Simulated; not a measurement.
# How long does B2PLYP take for IrF2?

IrF2 (SMILES [F][Ir][F]) has 3 atoms, and is taken here as neutral and with spin multiplicity 4, which need not be its ground state. A geometry optimisation at the B2PLYP/def2-TZVPP level (118 basis functions) finished in 80 s, on 2 threads of an Arm Neoverse V1. Every run below took under five minutes.

Neighbour distances at the start: Ir–F 1.84 Å. Geometry optimisations, computed with an electronic-structure code. Settings: def2-TZVPP (118 functions); unrestricted; core potential. Hardware for each run: 2 threads of an Arm Neoverse V1.

| Method | Energy (hartree) | Wall time | Notes |
| --- | --- | --- | --- |
| PBE-D4 | −303.97353 | 49 s |  |
| r²SCAN-D4 | −304.08397 | 96 s |  |
| B3LYP-D4 | −304.14858 | 41 s |  |
| B2PLYP | −303.86415 | 80 s | 2 frozen orbitals |

No ratio to PBE-D4 is drawn for r²SCAN-D4, B3LYP-D4 or B2PLYP, because of possibly different numbers of steps.

The B2PLYP run was launched with `dft run input.yaml --threads 2 --pin off --max-ram 5120MiB --backend cpu --events-out ev --progress --plain --runs-dir out`.

Each time is the wall time of a single run on a host shared with other jobs, which makes it rough. The program was a development build of December 2026, and later builds may differ in speed. Unless noted, its times include a search for a lower state from other starts. Results belong to these settings; their convergence is not shown here.
